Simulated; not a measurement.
# CH6NO2Sc at 11 levels of theory: results, times and hardware

CH6NO2Sc (SMILES C[O][Sc]([NH2])[OH]) has 11 atoms, and is taken here as neutral and with spin multiplicity 1. A run at the CCSD(T)/def2-TZVPP level (272 basis functions) took 6.5 s, on one NVIDIA H100 GPU and 2 threads of an AMD EPYC 7R13 (Zen 3).

Neighbour distances include: Sc–O 1.87 to 1.88 Å, Sc–N 1.99 Å, C–O 1.38 Å, O–H 0.95 Å. Single points, run with an electronic-structure code. Hardware for each run: one NVIDIA H100 GPU and 2 threads of an AMD EPYC 7R13 (Zen 3).

| Method | Basis | Energy (hartree) | Correlation energy (hartree) | HOMO–LUMO gap (eV) | Dipole (D) | Wall time | Notes |
| --- | --- | --- | --- | --- | --- | --- | --- |
| LDA | def2-TZVPP (272 functions) | −1004.04492 | – | 3.30 | – | 2.0 s |  |
| BLYP-D4 | def2-TZVPP (272 functions) | −1007.86804 | – | 3.20 | – | 2.7 s |  |
| B97M-V | def2-TZVPP (272 functions) | −1007.63997 | – | 3.73 | – | 4.8 s |  |
| r²SCAN-D4 | def2-TZVPP (272 functions) | −1007.73299 | – | 3.92 | 0.55 | 3.8 s | also forces |
| CAM-B3LYP-D4 | def2-TZVPP (272 functions) | −1007.83755 | – | 7.73 | – | 5.5 s |  |
| HSE06-D4 | def2-TZVPP (272 functions) | −1007.40911 | – | 4.75 | – | 3.1 s |  |
| PBE0-D4 | def2-TZVPP (272 functions) | −1007.43005 | – | 5.53 | – | 3.4 s |  |
| B2PLYP | def2-TZVPP (272 functions) | −1007.55917 | – | – | – | 2.8 s | 9 frozen orbitals |
| MP2 | def2-QZVPP (501 functions) | −1006.88870 | −1.28769 | – | – | 4.8 s | 9 frozen orbitals |
| RPA@PBE | def2-TZVPP (272 functions) | −1007.33673 | −1.85411 | – | – | 4.2 s | 9 frozen orbitals |
| CCSD(T) | def2-TZVPP (272 functions) | −1006.83068 | −1.25510 | – | – | 6.5 s | 9 frozen orbitals |

No ratio to LDA/def2-TZVPP is drawn for the higher levels, because of different settings or a GPU on a shared host.

The CCSD(T)/def2-TZVPP run was launched with `dft run in.yaml --threads 2 --pin off --events-out ev --progress --plain --max-ram 22528MiB --backend cuda --devices 0, --max-vram 18GiB`.

Times are wall-clock times, each measured once on a shared host, where other jobs can slow it. Other jobs may have used the GPU too. The program was a development build of December 2026, and later builds may differ in speed. Unless noted, its times include a search for a lower state from other starts. The results hold for the settings shown, and need not be converged.
